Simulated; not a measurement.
# The cost of calculations on Sn24AsH34

Sn24AsH34 has 59 atoms, and is taken here as neutral and with spin multiplicity 2. A run at the PBE0-D4/def2-TZVP level (1452 basis functions) took 40 s, on one NVIDIA H100 GPU and 11 threads of an AMD EPYC 7R13 (Zen 3). Every run below took under a minute.

Neighbour distances: Sn–Sn 2.79 to 2.87 Å, Sn–As 2.63 to 2.64 Å, Sn–H 1.72 to 1.74 Å. Single points, computed with an electronic-structure code. Settings: def2-TZVP (1452 functions); unrestricted; no search from other starts; density fitting; core potential. Each run used one NVIDIA H100 GPU and 11 threads of an AMD EPYC 7R13 (Zen 3).

| Method | Energy (hartree) | Wall time | Notes |
| --- | --- | --- | --- |
| PBE-D4 | −7399.75474 | 19 s | started from an earlier run |
| r²SCAN-D4 | −7402.04935 | 21 s | started from an earlier run |
| PBE0-D4 | −7400.08303 | 40 s |  |

No ratio to PBE-D4 is drawn for r²SCAN-D4 or PBE0-D4, because of different settings or a start from an earlier run.

The PBE0-D4 run was launched with `dft run in.yaml --threads 11 --pin off --events-out ev --progress --plain --max-ram 174080MiB --backend cuda --devices 0, --max-vram 75GiB`.

Times are wall-clock times, each measured once on a shared host, where other jobs can slow it. The program was a development build of December 2026, and later builds may differ in speed. Results belong to these settings; their convergence is not shown here.
